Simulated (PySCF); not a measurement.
# Timings for C5H5Br2Gd: HF and TPSS

C5H5Br2Gd has 13 atoms, and is taken here with a charge of −1 and with spin multiplicity 1. A run at the TPSS level (190 basis functions) finished in 49 s in PySCF, on 4 threads of an Intel Xeon at 2.5 GHz (Skylake/Cascade Lake), building on an earlier run.

Neighbour distances: Gd–Br 2.89 Å, Gd–C 2.87 Å, C–C 1.41 to 1.42 Å, C–H 1.09 Å. Single points with forces, computed with PySCF 2.14.0. Settings: Gd lcecp-0-SVP with ECP54, C def2-SVP, H def2-SVP, Br def2-SVP (190 functions); density fitting; 8 f electrons in the core, outside the multiplicity; started from an earlier run. Each one ran with 4 threads of an Intel Xeon at 2.5 GHz (Skylake/Cascade Lake).

| Method | Energy (hartree) | HOMO–LUMO gap (eV) | Wall time |
| --- | --- | --- | --- |
| TPSS | −5371.13269 | 3.98 | 49 s |
| HF | −5366.10153 | 9.13 | 22 s |

No ratio is drawn from the two times, because of a start from an earlier run.

The TPSS run was launched with `OMP_NUM_THREADS=4 python run.py`.

Times are wall-clock times, each measured once on a shared host, where other jobs can slow it. Results belong to these settings; their convergence is not shown here.
